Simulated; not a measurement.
# The cost of calculations on C4H6N2

C4H6N2 (SMILES CC1=NCC=N1) has 12 atoms, and is taken here as neutral and with spin multiplicity 1. A run at the CCSD(T)/def2-SVP level (114 basis functions) took 6.0 s, on 2 threads of an Intel Xeon 6975P-C (Granite Rapids). Every run below took under ten seconds.

Neighbour distances: C–N 1.30 to 1.45 Å, C–C 1.49 to 1.50 Å, C–H 1.10 to 1.11 Å. Single points, computed with an electronic-structure code. Each run used 2 threads of an Intel Xeon 6975P-C (Granite Rapids).

| Method | Basis | Energy (hartree) | Correlation energy (hartree) | Wall time | Notes |
| --- | --- | --- | --- | --- | --- |
| MP2 | def2-TZVPP (270 functions) | −264.98160 | −1.04474 | 5.4 s | 6 frozen orbitals |
| CCSD(T) | def2-SVP (114 functions) | −264.57416 | −0.93636 | 6.0 s | 6 frozen orbitals |

No ratio is drawn from the two times, since the runs differ in settings.

Another geometry was used too. Neighbour distances: C–N 1.28 to 1.43 Å, C–C 1.48 to 1.50 Å, C–H 1.07 to 1.09 Å. Single point, computed with an electronic-structure code. Settings: def2-SVP (114 functions); no search from other starts. r²SCAN-D4 took 1.0 s on 2 threads of an Intel Xeon 6975P-C (Granite Rapids). Result: energy −265.16340 hartree.

The CCSD(T)/def2-SVP run was launched with `dft run input.yaml --threads 2 --pin off --max-ram 4350MiB --events-out events.jsonl --progress --plain --runs-dir runs`.

Each time is the wall time of a single run on a shared host, where other jobs can slow it. The times of the program are those of a development build of December 2026. Unless noted, its times include a search for a lower state from other starts. Results belong to these settings; their convergence is not shown here.
